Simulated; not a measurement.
How long does CCSDT(Q) take for GaP2H?

GaP2H has 4 atoms, and is taken here as neutral and with spin multiplicity 5, which need not be its ground state. A run at the CCSDT(Q)/cc-pVDZ level (68 basis functions) took 2.2 min, on 1 thread of an Arm Neoverse V2.

Neighbour distances: Ga–P 2.63 to 2.67 Å, P–P 2.09 Å, P–H 1.43 Å. Single points, run with an electronic-structure code. Each one ran with 1 thread of an Arm Neoverse V2.

Method           Basis                   Energy (hartree)  Correlation energy (hartree)  Dipole (D)  Wall time  Notes
LDA              cc-pVDZ (68 functions)  −2602.43534       –                             –           1.9 s      unrestricted
PBE              cc-pVDZ (68 functions)  −2607.39629       –                             –           3.3 s      unrestricted
r²SCAN           cc-pVDZ (68 functions)  −2607.93903       –                             0.93        8.5 s      unrestricted; also forces
HF               cc-pVDZ (68 functions)  −2605.19599       –                             –           2.5 s      unrestricted
B3LYP            cc-pVDZ (68 functions)  −2608.08116       –                             –           4.7 s      unrestricted
CAM-B3LYP        cc-pVDZ (68 functions)  −2608.11812       –                             –           6.0 s      unrestricted
ωB97M-V          cc-pVDZ (68 functions)  −2607.84960       –                             0.94        25 s       unrestricted; also forces
B2PLYP           cc-pVDZ (68 functions)  −2607.31625       –                             –           5.5 s      24 frozen orbitals; unrestricted
MP2              STO-3G (37 functions)   −2575.43917       −0.07186                      –           3.1 s      19 frozen orbitals; unrestricted
RPA@PBE          cc-pVDZ (68 functions)  −2605.59555       −0.44051                      –           4.7 s      24 frozen orbitals; unrestricted
SC-NEVPT2(12,8)  STO-3G (37 functions)   −2575.44010       –                             –           3.6 s      frozen core; restricted open-shell
CCSD(T)          cc-pVDZ (68 functions)  −2605.49519       −0.29920                      –           14 s       19 frozen orbitals; unrestricted
CCSDT(Q)         cc-pVDZ (68 functions)  −2605.47886       −0.28287                      –           2.2 min    24 frozen orbitals; unrestricted

No ratio to PBE/cc-pVDZ is drawn for the higher levels, because of different settings or searches for a lower state. ⟨S²⟩ of the unrestricted determinant reaches 6.18, against 6.00 for a pure spin state.

The CCSDT(Q)/cc-pVDZ run was launched with:
    dft run in.yaml --threads 1 --pin off --events-out ev --progress --plain --max-ram 2393MiB

Each time is the wall time of a single run on a shared host, where other jobs can slow it. The program was a development build of December 2026, and later builds may differ in speed. Unless noted, its times include a search for a lower state from other starts. Results belong to these settings; their convergence is not shown here.
